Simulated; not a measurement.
# Timings for EuPdIn4: PBEsol and r²SCAN

The system is a crystal of composition EuPdIn4. A relaxation of cell and atoms at the r²SCAN level (12 atoms, 8×8×4 k mesh) finished in 12 min, on 8 threads of an Arm Neoverse V1.

Starting cell: 12 atoms, space group Cmcm, edges of 8.880, 8.880 and 7.416 Å, angles of 90°, 90° and 150°, 24.34 Å³ per atom. Relaxations of cell and atoms, computed with an electronic-structure code. Further output: populations. Settings: an 8×8×4 k mesh; spin-polarised.

| Method | Basis | Relaxed volume (Å³/atom) | Gap (eV) | Net moment (μB) | Wall time | Hardware | Notes |
| --- | --- | --- | --- | --- | --- | --- | --- |
| PBEsol | PAW, 420 eV | 23.12 | none | 13.70 | 1.7 min | 8 threads, AMD EPYC 9R45 (Zen 5) |  |
| r²SCAN | PAW, 500 eV | 23.95 | none | 13.82 | 12 min | 8 threads, Arm Neoverse V1 | also fields on a grid |

No ratio is drawn from the two times, since the runs differ in hardware and settings.

The r²SCAN run was launched with `dft run input.yaml --threads 8 --pin off --max-ram 14336MiB --backend cpu --events-out ev --progress --plain --runs-dir out`.

Times are wall-clock times, each measured once on a host shared with other jobs, which makes it rough. The program was a development build of December 2026, and later builds may differ in speed. Some runs may not have reached the lowest state. The results hold for the settings shown, and need not be converged.
